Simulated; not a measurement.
C2H4FNOS: results and run times by method

C2H4FNOS (SMILES NC(S)=C(O)F) has 10 atoms, and is taken here as neutral and with spin multiplicity 1. A run at the CCSD(T)/def2-TZVPP level (253 basis functions) needed 4.1 min, on 4 threads of an Arm Neoverse V1. Every run below took under five minutes.

Neighbour distances include: C–S 1.75 Å, C–F 1.33 Å, C–O 1.35 Å, C–N 1.40 Å. Single points, computed with an electronic-structure code. Each one ran with 4 threads of an Arm Neoverse V1.

Method        Basis                       Energy (hartree)  Correlation energy (hartree)  HOMO–LUMO gap (eV)  Dipole (D)  Wall time  Notes
BLYP-D4       def2-TZVPP (253 functions)  −706.69670        –                             4.06                –           2.3 s
revPBE-D4     def2-TZVPP (253 functions)  −706.60553        –                             4.14                –           2.4 s
B97M-V        def2-TZVPP (253 functions)  −706.57618        –                             4.66                –           8.5 s
r²SCAN-D4     def2-TZVPP (253 functions)  −706.56921        –                             4.64                2.33        4.9 s      also forces
CAM-B3LYP-D4  def2-TZVPP (253 functions)  −706.65195        –                             8.52                –           3.8 s
HSE06-D4      def2-TZVPP (253 functions)  −706.26488        –                             5.50                –           3.4 s
PBE0-D4       def2-TZVPP (253 functions)  −706.28675        –                             6.27                –           3.2 s
B2PLYP        def2-TZVPP (253 functions)  −706.40550        –                             –                   –           6.5 s      10 frozen orbitals
MP2           def2-QZVPP (475 functions)  −705.75975        −1.28345                      –                   –           25 s       10 frozen orbitals
RPA@PBE       def2-TZVPP (253 functions)  −706.22873        −1.84996                      –                   –           6.0 s      10 frozen orbitals
CCSD(T)       def2-TZVPP (253 functions)  −705.71924        −1.26815                      –                   –           4.1 min    10 frozen orbitals

At the same numerical settings on the same kind of machine, B2PLYP/def2-TZVPP took about 2.8 times as long as BLYP-D4/def2-TZVPP, RPA@PBE/def2-TZVPP about 2.6 times and CCSD(T)/def2-TZVPP about 110 times. No ratio to BLYP-D4/def2-TZVPP is drawn for r²SCAN-D4/def2-TZVPP or MP2/def2-QZVPP, since the runs differ in settings.

The CCSD(T)/def2-TZVPP run was launched with:
    dft run in.yaml --threads 4 --pin off --events-out ev --progress --plain --max-ram 10444MiB

Times are wall-clock times, each measured once on a shared host, where other jobs can slow it. The times of the program are those of a development build of December 2026. Unless noted, its times include a search for a lower state from other starts. Results belong to these settings; their convergence is not shown here.
